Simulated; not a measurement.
# How long does PBE0 take for C2H6CrO2?

C2H6CrO2 (SMILES [CH3][Cr]([CH3])(=[O])=[O]) has 11 atoms, and is taken here as neutral and with spin multiplicity 3, which need not be its ground state. A run at the PBE0/def2-TZVPD level (256 basis functions) took 1.8 min, on 2 threads of an Intel Xeon Platinum 8259CL (Cascade Lake).

Neighbour distances: Cr–O 1.53 Å, Cr–C 1.96 Å, C–H 1.10 Å. Single point, computed with an electronic-structure code. Settings: def2-TZVPD (256 functions); unrestricted. PBE0 took 1.8 min on 2 threads of an Intel Xeon Platinum 8259CL (Cascade Lake). Result: energy −1274.25728 hartree.

Another geometry was used too. Neighbour distances: Cr–O 1.54 Å, Cr–C 2.05 Å, C–H 1.09 to 1.10 Å. Single point, computed with an electronic-structure code. Settings: def2-SVP (117 functions); unrestricted; no search from other starts. r²SCAN-D4 took 11 s on 2 threads of an Intel Xeon Platinum 8259CL (Cascade Lake). Result: energy −1274.21753 hartree.

The PBE0/def2-TZVPD run was launched with `dft run input.yaml --threads 2 --pin off --max-ram 5220MiB --events-out events.jsonl --progress --plain --runs-dir runs`.

Each time is the wall time of a single run on a host shared with other jobs, which makes it rough. The times of the program are those of a development build of December 2026. Unless noted, its times include a search for a lower state from other starts. Results belong to these settings; their convergence is not shown here.
